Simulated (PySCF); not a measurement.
# How long does PBE0 take for C6H6NS?

C6H6NS (SMILES CC(=S)c1cc[n-]c1) has 14 atoms, and is taken here with a charge of −1 and with spin multiplicity 1. An NMR calculation at the PBE0/pcSseg-1 level (173 basis functions) needed 31 s in PySCF, on 1 thread of an Arm Neoverse V1.

Neighbour distances: C–S 1.67 Å, C–N 1.31 to 1.37 Å, C–C 1.36 to 1.51 Å, C–H 1.08 to 1.09 Å. NMR calculations with field gradients and a triplet excitation, run with PySCF 2.14.0 (with in-house routines). Settings: pcSseg-1 (173 functions); density fitting. Each one ran with 1 thread of an Arm Neoverse V1.
- LDA: 29 s; mean C shielding 50.5 ppm, mean H shielding 26.52 ppm, HOMO–LUMO gap 2.30 eV
- PBE0 (also fields on a grid): 31 s; mean C shielding 56.2 ppm, mean H shielding 26.97 ppm, HOMO–LUMO gap 4.07 eV

No ratio is drawn from the two times, since the runs differ in settings.

Times are wall-clock times, each measured once on a host shared with other jobs, which makes it rough. The results hold for the settings shown, and need not be converged.
